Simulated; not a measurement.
# Ga36CN36H2O2 at 4 levels of theory: results, times and hardware

The system is a slab of composition Ga36CN36H2O2. A run at the HSE06-D3(BJ) level (77 atoms, 1×1×1 k mesh) needed 5.6 min, on 8 threads of an Intel Xeon at 2.5 GHz (Skylake/Cascade Lake). Every run below took under ten minutes.

Cell: 77 atoms, edges of 9.567, 10.370 and 21.944 Å, angles of 90°. Single points, computed with an electronic-structure code. Settings: a 1×1×1 k mesh; no spin polarisation.

| Method | Basis | Gap (eV) | Largest force (eV/Å) | Wall time | Hardware | Notes |
| --- | --- | --- | --- | --- | --- | --- |
| PBE | PAW, 420 eV | 0.73 | 2.421 | 4.6 s | 1 × NVIDIA H100 + 4 threads, AMD EPYC 7R13 (Zen 3) | also forces |
| PBEsol | PAW, 420 eV | 0.72 | 2.675 | 11 s | 1 × NVIDIA H100 + 4 threads, AMD EPYC 7R13 (Zen 3) | also forces |
| r²SCAN | PAW, 500 eV | 1.00 | 2.842 | 6.8 s | 1 × NVIDIA H100 + 4 threads, AMD EPYC 7R13 (Zen 3) | also forces |
| HSE06-D3(BJ) | PAW, 420 eV | 1.80 | – | 5.6 min | 8 threads, Intel Xeon at 2.5 GHz (Skylake/Cascade Lake) |  |
| HSE06-D3(BJ) | PAW, 420 eV | 1.80 | – | 28 s | 1 × NVIDIA H100 + 4 threads, AMD EPYC 7R13 (Zen 3) |  |

No ratio to PBE is drawn for r²SCAN, HSE06-D3(BJ) (CPU) or HSE06-D3(BJ) (GPU), since the runs differ in hardware or settings. The gap is 1.07 eV wider with HSE06-D3(BJ) (CPU) than with PBE. The forces show that the atoms are well away from equilibrium.

The HSE06-D3(BJ) (CPU) run was launched with `dft run input.yaml --threads 8 --pin off --max-ram 15360MiB --backend cpu --events-out ev --progress --plain --runs-dir out`.

Times are wall-clock times, each measured once on a host shared with other jobs, which makes it rough. Other jobs may have used the GPU too. The program was a development build of December 2026, and later builds may differ in speed. Gaps lie between the cell's highest filled and lowest empty level on the k mesh. The results hold for the settings shown, and need not be converged.
